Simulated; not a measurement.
The cost of calculations on CH5AsSSi

CH5AsSSi (SMILES SC1[SiH2][AsH]1) has 9 atoms, and is taken here as neutral and with spin multiplicity 1. A geometry optimisation at the PBE0-D4/def2-SVP level (107 basis functions) finished in 28 s, on 1 thread of an Arm Neoverse V2. Every run below took under a minute.

Neighbour distances at the start include: Si–As 2.35 Å, C–As 2.08 Å, C–S 1.80 Å, Si–C 1.88 Å. Geometry optimisations, computed with an electronic-structure code. Settings: def2-SVP (107 functions).

Method   Energy (hartree)  Dipole (D)  Wall time  Hardware
PBE-D4   −2963.41929       1.07        26 s       1 thread, Arm Neoverse N1
PBE0-D4  −2963.55139       1.22        28 s       1 thread, Arm Neoverse V2

No cost ratio is given, since the runs differ in hardware.

The PBE0-D4 run was launched with:
    dft run input.yaml --threads 1 --pin off --max-ram 2560MiB --backend cpu --events-out ev --progress --plain --runs-dir out

Times are wall-clock times, each measured once on a host shared with other jobs, which makes it rough. The program was a development build of December 2026, and later builds may differ in speed. Unless noted, its times include a search for a lower state from other starts. The results hold for the settings shown, and need not be converged.
